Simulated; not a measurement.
# Mn25Ni7O32: results and run times by method

The system is a periodic cell of composition Mn25Ni7O32. A run at the HSE06 level (64 atoms, 1×1×1 shifted k mesh) finished in 1.8 min, on one NVIDIA H100 GPU and 4 threads of an AMD EPYC 7R13 (Zen 3). Every run below took under five minutes.

Cell: 64 atoms, space group P1, edges of 8.626, 8.626 and 8.773 Å, angles of 90°, 10.20 Å³ per atom. Single points with forces, populations and analysis of states, run with an electronic-structure code. Settings: plane waves to 420 eV with PAW; a 1×1×1 shifted k mesh; spin-polarised; symmetry off. Each one ran with one NVIDIA H100 GPU and 4 threads of an AMD EPYC 7R13 (Zen 3).

| Method | Gap (eV) | Largest force (eV/Å) | Net moment (μB) | Wall time | Notes |
| --- | --- | --- | --- | --- | --- |
| PBE | 0.06 | 1.134 | 8.92 | 14 s | also fields on a grid |
| HSE06 | 2.79 | 1.787 | 9.00 | 1.8 min |  |

No ratio is drawn from the two times, since the runs differ in settings. The gap is 2.73 eV wider with HSE06 than with PBE. The forces show that the atoms are well away from equilibrium.

The HSE06 run was launched with `dft run in.yaml --threads 4 --pin off --max-ram 42750MiB --runs-dir r --events-out ev --progress --plain --backend cuda --devices 0, --max-vram 37GiB`.

Times are wall-clock times, each measured once on a host shared with other jobs, which makes it rough. Other jobs may have used the GPU too. The times of the program are those of a development build of December 2026. With spin, its times can include a search for a lower state. Gaps are read on the k mesh, which can miss the band edges. The 1×1×1 mesh is coarse, and a denser one would cost more. The results hold for the settings shown, and need not be converged.
